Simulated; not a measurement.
# What HF and r²SCAN cost for HfPH3F4

HfPH3F4 has 9 atoms, and is taken here as neutral and with spin multiplicity 1. A geometry optimisation at the r²SCAN-D4/def2-SVP level (121 basis functions) took 58 s, on 4 threads of an AMD EPYC 7R43 (Zen 3). Every run below took under a minute.

Neighbour distances at the start: Hf–F 1.90 to 1.95 Å, P–H 1.43 to 1.44 Å. No bond of normal length joins HfF4 and PH3, which come within 2.13 Å. Geometry optimisation, computed with an electronic-structure code. Settings: def2-SVP (121 functions); core potential. r²SCAN-D4 took 58 s on 4 threads of an AMD EPYC 7R43 (Zen 3). Result: energy −790.29002 hartree, dipole 0.22 D.

Neighbour distances at the start: Hf–F 1.90 to 1.95 Å, P–H 1.41 to 1.42 Å. No bond of normal length joins HfF4 and PH3, which come within 2.13 Å. Geometry optimisation, run with an electronic-structure code. Settings: def2-SVP (121 functions); core potential. HF took 36 s on 2 threads of an Arm Neoverse V2. Result: energy −787.61400 hartree, dipole 0.38 D.

The r²SCAN-D4 run was launched with `dft run input.yaml --threads 4 --pin off --max-ram 5120MiB --backend cpu --events-out ev --progress --plain --runs-dir out`.

Each time is the wall time of a single run on a shared host, where other jobs can slow it. The program was a development build of December 2026, and later builds may differ in speed. Unless noted, its times include a search for a lower state from other starts. The results hold for the settings shown, and need not be converged.
